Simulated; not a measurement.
# HfH3OF3: results and run times by method

HfH3OF3 has 8 atoms, and is taken here as neutral and with spin multiplicity 1. A geometry optimisation at the PBE0-D4/def2-SVP level (103 basis functions) took 57 s, on 2 threads of an Arm Neoverse V1. Every run below took under a minute.

Neighbour distances at the start: Hf–F 1.90 Å, Hf–H 1.85 Å, O–H 0.97 to 0.99 Å. No bond of normal length joins HfHF3 and H2O, which come within 1.87 Å. Geometry optimisation, computed with an electronic-structure code. Settings: def2-SVP (103 functions); core potential. PBE0-D4 took 57 s on 2 threads of an Arm Neoverse V1. Result: energy −424.16902 hartree, dipole 5.29 D.

Neighbour distances at the start: Hf–F 1.91 Å, Hf–H 2.02 Å, O–H 0.98 Å. No bond of normal length joins HfHF3 and H2O, which come within 1.92 Å. Geometry optimisation, run with an electronic-structure code. Settings: def2-SVP (103 functions); unrestricted; core potential. PBE took 58 s on 4 threads of an Arm Neoverse N1. Result: energy −424.20496 hartree, dipole 4.76 D.

The PBE0-D4 run was launched with `dft run input.yaml --threads 2 --pin off --max-ram 3072MiB --backend cpu --events-out ev --progress --plain --runs-dir out`.

Each time is the wall time of a single run on a host shared with other jobs, which makes it rough. The program was a development build of December 2026, and later builds may differ in speed. Unless noted, its times include a search for a lower state from other starts. Results belong to these settings; their convergence is not shown here.
